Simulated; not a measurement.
# C10H17O3P at 2 levels of theory: results, times and hardware

C10H17O3P (SMILES O=P(O)(O)C12CC3CC(CC(C3)C1)C2) has 31 atoms, and is taken here as neutral and with spin multiplicity 3, which need not be its ground state. A run at the PBE0-D4/def2-SVP level (285 basis functions) finished in 75 s, on 4 threads of an Arm Neoverse V1.

Neighbour distances include: P–O 1.51 to 1.65 Å, C–P 1.83 Å, C–C 1.54 to 1.55 Å, O–H 0.98 Å. Single points, run with an electronic-structure code. Settings: def2-SVP (285 functions); unrestricted; no search from other starts. Hardware for each run: 4 threads of an Arm Neoverse V1.
- PBE-D4 (started from an earlier run): 22 s; energy −956.76283 hartree
- PBE0-D4: 75 s; energy −956.82367 hartree

No ratio is drawn from the two times, since the runs differ in settings.

The PBE0-D4 run was launched with `dft run in.yaml --threads 4 --pin off --events-out ev --progress --plain --max-ram 6963MiB`.

Each time is the wall time of a single run on a shared host, where other jobs can slow it. The times of the program are those of a development build of December 2026. The results hold for the settings shown, and need not be converged.
